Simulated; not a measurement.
# Timings for C4H9FO2: r²SCAN, CCSD(T) and more

C4H9FO2 (SMILES CCOC(F)OC) has 16 atoms, and is taken here as neutral and with spin multiplicity 1. A run at the CCSD(T)/def2-SVP level (143 basis functions) finished in 40 s, on 4 threads of an Arm Neoverse V1. Every run below took under a minute.

Neighbour distances: C–F 1.36 Å, C–O 1.36 to 1.41 Å, C–C 1.51 Å, C–H 1.10 to 1.12 Å. Single points, run with an electronic-structure code. Each one ran with 4 threads of an Arm Neoverse V1.
- MP2 (def2-TZVPP, 343 functions; 7 frozen orbitals): 11 s; energy −407.44147 hartree, correlation energy −1.40759 hartree
- CCSD(T) (def2-SVP, 143 functions; 7 frozen orbitals): 40 s; energy −406.75858 hartree, correlation energy −1.20421 hartree

No cost ratio is given, since the runs differ in settings.

Another geometry was used too. Neighbour distances: C–F 1.41 Å, C–O 1.35 to 1.43 Å, C–C 1.52 Å, C–H 1.09 to 1.11 Å. Single point, run with an electronic-structure code. Settings: def2-SVP (143 functions); no search from other starts. r²SCAN-D4 took 2.0 s on 4 threads of an Arm Neoverse V1. Result: energy −407.59713 hartree.

The CCSD(T)/def2-SVP run was launched with `dft run input.yaml --threads 4 --pin off --max-ram 7830MiB --events-out events.jsonl --progress --plain --runs-dir runs`.

Times are wall-clock times, each measured once on a shared host, where other jobs can slow it. The times of the program are those of a development build of December 2026. Unless noted, its times include a search for a lower state from other starts. The results hold for the settings shown, and need not be converged.
